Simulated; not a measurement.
# GaNH3SeF2: results and run times by method

GaNH3SeF2 has 8 atoms, and is taken here with a charge of +1 and with spin multiplicity 1. A run at the r²SCAN-D4/def2-SVP level (121 basis functions) needed 2.8 s, on 2 threads of an Arm Neoverse V1. Every run below took under ten seconds.

Neighbour distances include: N–Se 1.87 Å, Ga–F 1.77 to 1.78 Å, Ga–N 2.38 Å, Se–H 1.45 Å. Single points, run with an electronic-structure code. Hardware for each run: 2 threads of an Arm Neoverse V1.

| Method | Basis | Energy (hartree) | Wall time | Notes |
| --- | --- | --- | --- | --- |
| r²SCAN-D4 | def2-SVP (121 functions) | −4581.55512 | 2.8 s | no search from other starts |
| HF | STO-3G (54 functions) | −4525.81107 | 0.42 s |  |

No cost ratio is given, since the runs differ in settings.

The r²SCAN-D4/def2-SVP run was launched with `dft run input.yaml --threads 2 --pin off --max-ram 4350MiB --events-out events.jsonl --progress --plain --runs-dir runs`.

Each time is the wall time of a single run on a shared host, where other jobs can slow it. The program was a development build of December 2026, and later builds may differ in speed. Unless noted, its times include a search for a lower state from other starts. Results belong to these settings; their convergence is not shown here.
